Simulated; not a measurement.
# The cost of calculations on CFS

CFS (SMILES F[C-]=S) has 3 atoms, and is taken here with a charge of −1 and with spin multiplicity 1. A run at the CCSD(T)/def2-TZVPPD level (128 basis functions) finished in 19 s, on 1 thread of an Intel Xeon at 2.5 GHz (Skylake/Cascade Lake). Every run below took under a minute.

Neighbour distances: C–S 1.67 Å, C–F 1.41 Å. Single points, run with an electronic-structure code. Each run used 1 thread of an Intel Xeon at 2.5 GHz (Skylake/Cascade Lake).
- PBE0 (def2-TZVPD, 123 functions; also forces): 4.8 s; energy −535.90445 hartree, HOMO–LUMO gap 4.33 eV
- CCSD(T) (def2-TZVPPD, 128 functions; 7 frozen orbitals): 19 s; energy −535.48427 hartree, correlation energy −0.62775 hartree

No cost ratio is given, since the runs differ in settings.

Another geometry was used too. Neighbour distances: C–S 1.65 Å, C–F 1.45 Å. Single point, run with an electronic-structure code. Settings: def2-SVPD (70 functions); no search from other starts. r²SCAN-D4 took 2.0 s on 1 thread of an Intel Xeon at 2.5 GHz (Skylake/Cascade Lake). Result: energy −535.80470 hartree.

The CCSD(T)/def2-TZVPPD run was launched with `dft run input.yaml --threads 1 --pin off --max-ram 2610MiB --events-out events.jsonl --progress --plain --runs-dir runs`.

Times are wall-clock times, each measured once on a host shared with other jobs, which makes it rough. The times of the program are those of a development build of December 2026. Unless noted, its times include a search for a lower state from other starts. The results hold for the settings shown, and need not be converged.
